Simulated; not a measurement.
# Timings for Al3H3SO: B3LYP5 and revPBE0

Al3H3SO has 8 atoms, and is taken here with a charge of +1 and with spin multiplicity 2. A run at the revPBE0-D3(BJ)-ATM/cc-pVTZ-DK level (208 basis functions) needed 9.5 s, on 2 threads of an Arm Neoverse V1. Every run below took under a minute.

Neighbour distances include: Al–S 2.21 to 2.24 Å, Al–Al 2.41 to 2.59 Å, Al–O 1.70 Å, Al–H 1.58 Å. Single points with forces, run with an electronic-structure code. Settings: unrestricted. Each run used 2 threads of an Arm Neoverse V1.

| Method | Basis | Energy (hartree) | Wall time | Notes |
| --- | --- | --- | --- | --- |
| B3LYP5 | def2-TZVP (197 functions) | −1202.23429 | 42 s |  |
| revPBE0-D3(BJ)-ATM | cc-pVTZ-DK (208 functions) | −1204.63015 | 9.5 s | density fitting |

No ratio is drawn from the two times, since the runs differ in settings.

The revPBE0-D3(BJ)-ATM/cc-pVTZ-DK run was launched with `dft run in.yaml --threads 2 --pin off --events-out ev --progress --plain --max-ram 4352MiB`.

Times are wall-clock times, each measured once on a host shared with other jobs, which makes it rough. The program was a development build of December 2026, and later builds may differ in speed. Unless noted, its times include a search for a lower state from other starts. Results belong to these settings; their convergence is not shown here.
